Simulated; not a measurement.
The cost of calculations on Al2H2O

Al2H2O has 5 atoms, and is taken here as neutral and with spin multiplicity 1. A run at the CCSD(T)/def2-TZVPP level (143 basis functions) finished in 3.2 s, on 2 threads of an Intel Xeon 6975P-C (Granite Rapids). Every run below took under ten seconds.

Neighbour distances: Al–O 1.69 to 1.70 Å, Al–H 1.58 Å. Single points, computed with an electronic-structure code. Settings: def2-TZVPP (143 functions). Each run used 2 threads of an Intel Xeon 6975P-C (Granite Rapids).

Method     Energy (hartree)  Correlation energy (hartree)  HOMO–LUMO gap (eV)  Wall time  Notes
PBE-D4     −561.06198        –                             –                   0.55 s
r²SCAN-D4  −561.32188        –                             –                   1.1 s
B3LYP-D4   −561.47639        –                             –                   0.75 s
PBE0-D4    −561.10526        –                             5.43                0.70 s
ωB97M-V    −561.36851        –                             –                   2.1 s
CCSD(T)    −560.41907        −0.40852                      –                   3.2 s      11 frozen orbitals

At the same numerical settings on the same kind of machine, ωB97M-V took about 1.9 times as long as r²SCAN-D4, and CCSD(T) about 2.9 times. No ratio to r²SCAN-D4 is drawn for B3LYP-D4 or PBE0-D4, because of a very short run.

The CCSD(T) run was launched with:
    dft run in.yaml --threads 2 --pin off --events-out ev --progress --plain --max-ram 4352MiB

Each time is the wall time of a single run on a host shared with other jobs, which makes it rough. The times of the program are those of a development build of December 2026. Unless noted, its times include a search for a lower state from other starts. Results belong to these settings; their convergence is not shown here.
